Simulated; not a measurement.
# Timings for Sb12O2: PBE and r²SCAN

The system is a slab of composition Sb12O2. A run at the r²SCAN level (14 atoms, 4×3×1 k mesh) finished in 3.5 min, on 4 threads of an Arm Neoverse V2. Every run below took under five minutes.

Cell: 14 atoms, edges of 6.320, 8.938 and 23.704 Å, angles of 90°. Single points with forces, run with an electronic-structure code. Settings: a 4×3×1 k mesh; no spin polarisation.

| Method | Basis | Gap (eV) | Largest force (eV/Å) | Wall time | Hardware | Notes |
| --- | --- | --- | --- | --- | --- | --- |
| PBE | PAW, 420 eV | none | 2.072 | 32 s | 4 threads, Arm Neoverse V1 |  |
| r²SCAN | PAW, 500 eV | – | 1.499 | 3.5 min | 4 threads, Arm Neoverse V2 | also DOS |

No cost ratio is given, since the runs differ in hardware and settings. The forces show that the atoms are well away from equilibrium.

The r²SCAN run was launched with `dft run input.yaml --threads 4 --pin off --max-ram 11264MiB --backend cpu --events-out ev --progress --plain --runs-dir out`.

Times are wall-clock times, each measured once on a host shared with other jobs, which makes it rough. The program was a development build of December 2026, and later builds may differ in speed. The results hold for the settings shown, and need not be converged.
